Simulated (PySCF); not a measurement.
# What KT3 and PBE0 cost for C5H9NSi

C5H9NSi (SMILES C#CC1CC1[SiH2]N) has 16 atoms, and is taken here as neutral and with spin multiplicity 1. An NMR calculation at the PBE0/pcSseg-1 level (171 basis functions) finished in 19 s in PySCF, on 1 thread of an AMD EPYC 7B13 (Zen 3).

Neighbour distances include: Si–N 1.74 Å, Si–C 1.87 Å, C–C 1.21 to 1.52 Å, Si–H 1.50 Å. NMR calculations, run with PySCF 2.14.0 (with in-house routines). Settings: pcSseg-1 (171 functions); density fitting. Each one ran with 1 thread of an AMD EPYC 7B13 (Zen 3).
- KT3: 28 s; mean C shielding 149.2 ppm, mean H shielding 29.83 ppm, HOMO–LUMO gap 5.46 eV
- PBE0 (continuum solvent, chloroform; also field gradients): 19 s; mean C shielding 147.4 ppm, mean H shielding 29.62 ppm, HOMO–LUMO gap 7.79 eV

No cost ratio is given, since the runs differ in settings.

Times are wall-clock times, each measured once on a host shared with other jobs, which makes it rough. The results hold for the settings shown, and need not be converged.
